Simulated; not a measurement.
How long does CCSD(T) take for Cd2Cl2?

Cd2Cl2 has 4 atoms, and is taken here with a charge of +1 and with spin multiplicity 2. A run at the CCSD(T)/def2-SVP level (98 basis functions) needed 48 s, on 4 threads of an Arm Neoverse V2, building on an earlier run. Every run below took under a minute.

Neighbour distances: Cd–Cd 3.53 Å, Cd–Cl 2.53 Å. Single points, computed with an electronic-structure code. Settings: unrestricted; no search from other starts; core potential; started from an earlier run. Hardware for each run: 4 threads of an Arm Neoverse V2.

Method     Basis                      Energy (hartree)  Correlation energy (hartree)  Wall time  Notes
LDA        def2-TZVP (154 functions)  −1252.20738       –                             1.4 s
PBE-D4     def2-TZVP (154 functions)  −1255.40786       –                             3.2 s      also forces
r²SCAN-D4  def2-TZVP (154 functions)  −1255.82622       –                             8.5 s
B3LYP-D4   def2-TZVP (154 functions)  −1255.91789       –                             4.4 s
PBE0-D4    def2-TZVP (154 functions)  −1255.45847       –                             5.5 s
CCSD(T)    def2-SVP (98 functions)    −1253.20636       −0.98196                      48 s       10 frozen orbitals

No ratio to PBE-D4/def2-TZVP is drawn for the higher levels, since the runs differ in settings.

The CCSD(T)/def2-SVP run was launched with:
    dft run in.yaml --threads 4 --pin off --events-out ev --progress --plain --max-ram 3916MiB

Times are wall-clock times, each measured once on a shared host, where other jobs can slow it. The times of the program are those of a development build of December 2026. Results belong to these settings; their convergence is not shown here.
